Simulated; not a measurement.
# What BLYP and CCSD(T) cost for CH3F2NbO

CH3F2NbO (SMILES [CH3][Nb](=[O])([F])[F]) has 8 atoms, and is taken here as neutral and with spin multiplicity 1. A run at the CCSD(T)/def2-TZVPP level (222 basis functions) needed 3.0 min, on 4 threads of an Arm Neoverse V2.

Neighbour distances: Nb–F 1.86 Å, Nb–O 1.69 Å, Nb–C 2.14 Å, C–H 1.09 Å. Single points, computed with an electronic-structure code. Settings: core potential. Each one ran with 4 threads of an Arm Neoverse V2.

| Method | Basis | Energy (hartree) | Correlation energy (hartree) | HOMO–LUMO gap (eV) | Dipole (D) | Wall time | Notes |
| --- | --- | --- | --- | --- | --- | --- | --- |
| BLYP-D4 | def2-TZVPP (222 functions) | −372.12153 | – | 4.46 | – | 1.8 s |  |
| revPBE-D4 | def2-TZVPP (222 functions) | −372.13320 | – | 4.53 | – | 1.6 s |  |
| B97M-V | def2-TZVPP (222 functions) | −372.07819 | – | 5.05 | – | 8.5 s |  |
| r²SCAN-D4 | def2-TZVPP (222 functions) | −372.06123 | – | 4.94 | 2.24 | 4.0 s | also forces |
| HSE06-D4 | def2-TZVPP (222 functions) | −371.81310 | – | 6.01 | – | 2.4 s |  |
| PBE0-D4 | def2-TZVPP (222 functions) | −371.82782 | – | 6.80 | – | 2.4 s |  |
| r²SCAN0-D4 | def2-TZVPP (222 functions) | −371.95262 | – | 7.09 | – | 4.0 s |  |
| PBE-QIDH | def2-TZVPP (222 functions) | −371.72535 | – | – | – | 4.6 s | 4 frozen orbitals |
| MP2 | def2-QZVPP (399 functions) | −371.58799 | −1.51932 | – | – | 11 s | 4 frozen orbitals |
| RPA@PBE | def2-TZVPP (222 functions) | −372.01894 | −2.05984 | – | – | 4.8 s | 4 frozen orbitals |
| CCSD(T) | def2-TZVPP (222 functions) | −371.48236 | −1.43255 | – | – | 3.0 min | 4 frozen orbitals |

With matching settings and hardware, PBE-QIDH/def2-TZVPP took about 2.5 times as long as BLYP-D4/def2-TZVPP, RPA@PBE/def2-TZVPP about 2.6 times and CCSD(T)/def2-TZVPP about 99 times. No ratio to BLYP-D4/def2-TZVPP is drawn for r²SCAN-D4/def2-TZVPP or MP2/def2-QZVPP, since the runs differ in settings.

The CCSD(T)/def2-TZVPP run was launched with `dft run in.yaml --threads 4 --pin off --events-out ev --progress --plain --max-ram 10444MiB`.

Times are wall-clock times, each measured once on a host shared with other jobs, which makes it rough. The times of the program are those of a development build of December 2026. Unless noted, its times include a search for a lower state from other starts. The results hold for the settings shown, and need not be converged.
